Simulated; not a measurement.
# C5H8 at 11 levels of theory: results, times and hardware

C5H8 has 13 atoms, and is taken here with a charge of +1 and with spin multiplicity 2. A run at the CCSD(T)/cc-pVDZ level (110 basis functions) finished in 6.2 min, on 1 thread of an Arm Neoverse V1. Every run below took under ten minutes.

Neighbour distances: C–C 1.20 to 1.53 Å, C–H 1.06 to 1.10 Å. Single points, computed with an electronic-structure code. Settings: cc-pVDZ (110 functions); unrestricted. Hardware for each run: 1 thread of an Arm Neoverse V1.

| Method | Energy (hartree) | Correlation energy (hartree) | Wall time | Notes |
| --- | --- | --- | --- | --- |
| BLYP | −194.81785 | – | 45 s |  |
| PBE | −194.65100 | – | 47 s |  |
| r²SCAN | −194.80218 | – | 98 s |  |
| HF | −193.62493 | – | 47 s |  |
| B3LYP | −194.92598 | – | 55 s |  |
| HSE06 | −194.66786 | – | 65 s |  |
| ωB97M-V | −194.80828 | – | 9.5 min |  |
| B2PLYP | −194.68972 | – | 57 s | 5 frozen orbitals |
| MP2 | −194.25242 | −0.62749 | 57 s | 5 frozen orbitals |
| RPA@PBE | −194.65884 | −1.09921 | 90 s | 5 frozen orbitals |
| CCSD(T) | −194.34104 | −0.71611 | 6.2 min | 5 frozen orbitals |

No ratio to PBE is drawn for the higher levels, because of different settings or searches for a lower state. MP2 gives 88 % of the correlation energy of CCSD(T).

The CCSD(T) run was launched with `dft run molecule.yaml --threads 1 --pin off --max-ram 3480MiB --events-out events.jsonl --progress --plain --runs-dir runs`.

Times are wall-clock times, each measured once on a shared host, where other jobs can slow it. The times of the program are those of a development build of December 2026. Unless noted, its times include a search for a lower state from other starts. The results hold for the settings shown, and need not be converged.
